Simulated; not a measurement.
The cost of calculations on CH4ClFSiTe

CH4ClFSiTe (SMILES F[SiH2][Te]CCl) has 9 atoms, and is taken here as neutral and with spin multiplicity 1. A run at the r²SCAN-D4/def2-SVP level (110 basis functions) took 2.4 s, on 2 threads of an Arm Neoverse V1.

Neighbour distances include: Si–Te 2.50 Å, C–Te 2.17 Å, C–Cl 1.77 Å, Si–F 1.62 Å. Single points, computed with an electronic-structure code. Each one ran with 2 threads of an Arm Neoverse V1.

Method     Basis                     Energy (hartree)  Wall time  Notes
r²SCAN-D4  def2-SVP (110 functions)  −1157.75986       2.4 s      no search from other starts; core potential
HF         STO-3G (59 functions)     −7425.13204       0.52 s

No ratio is drawn from the two times, since the runs differ in settings.

The r²SCAN-D4/def2-SVP run was launched with:
    dft run input.yaml --threads 2 --pin off --max-ram 4350MiB --events-out events.jsonl --progress --plain --runs-dir runs

Times are wall-clock times, each measured once on a host shared with other jobs, which makes it rough. The times of the program are those of a development build of December 2026. Unless noted, its times include a search for a lower state from other starts. Results belong to these settings; their convergence is not shown here.
